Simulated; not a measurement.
# The cost of calculations on K4HgAs2

The system is a crystal of composition K4HgAs2. A run at the HSE06 level (7 atoms, 4×4×4 k mesh) finished in 1.8 min, on one NVIDIA H100 GPU and 2 threads of an AMD EPYC 7R13 (Zen 3). Every run below took under five minutes.

Cell: 7 atoms, space group R-3m, edges of 9.872 Å, angles of 33.9°, 38.07 Å³ per atom. Single points with forces and stress, run with an electronic-structure code. Settings: no spin polarisation.

| Method | Basis | k mesh | Gap (eV) | Pressure (GPa) | Largest force (eV/Å) | Wall time | Hardware | Notes |
| --- | --- | --- | --- | --- | --- | --- | --- | --- |
| PBE | PAW, 420 eV | 6×6×6 | 0.77 | 0.6 | 0.218 | 16 s | 2 threads, AMD EPYC 7R13 (Zen 3) | also bands on a path |
| r²SCAN | PAW, 500 eV | 4×4×4 | 1.09 | 0.0 | 0.002 | 14 s | 2 threads, Arm Neoverse V1 |  |
| HSE06 | PAW, 420 eV | 4×4×4 | 1.36 | 0.2 | 0.054 | 1.8 min | 1 × NVIDIA H100 + 2 threads, AMD EPYC 7R13 (Zen 3) | also bands on a path |
| PBE0 | PAW, 420 eV | 4×4×4 | 1.98 | 0.2 | 0.061 | 71 s | 1 × NVIDIA H100 + 2 threads, AMD EPYC 7R13 (Zen 3) | also bands on a path |

No ratio to PBE is drawn for r²SCAN, HSE06 or PBE0, since the runs differ in hardware and settings.

Starting cell: 7 atoms, space group R-3m, edges of 9.813 Å, angles of 34.2°, 37.93 Å³ per atom. Relaxations of cell and atoms, run with an electronic-structure code. Settings: a 6×6×6 k mesh; no spin polarisation.

| Method | Basis | Relaxed volume (Å³/atom) | Gap (eV) | Wall time | Hardware |
| --- | --- | --- | --- | --- | --- |
| PBE | PAW, 420 eV | 39.05 | 0.71 | 1.9 min | 1 thread, Intel Xeon Platinum 8259CL (Cascade Lake) |
| r²SCAN | PAW (an earlier set), 500 eV | 38.07 | 1.08 | 1.8 min | 2 threads, Arm Neoverse V2 |

No ratio is drawn from the two times, since the runs differ in hardware and settings.

The r²SCAN (relaxation) run was launched with `dft run input.yaml --threads 2 --pin off --max-ram 5632MiB --backend cpu --events-out ev --progress --plain --runs-dir out`.

Times are wall-clock times, each measured once on a host shared with other jobs, which makes it rough. Other jobs may have used the GPU too. The times of the program are those of a development build of December 2026. Gaps are read on the k mesh, which can miss the band edges. Results belong to these settings; their convergence is not shown here.
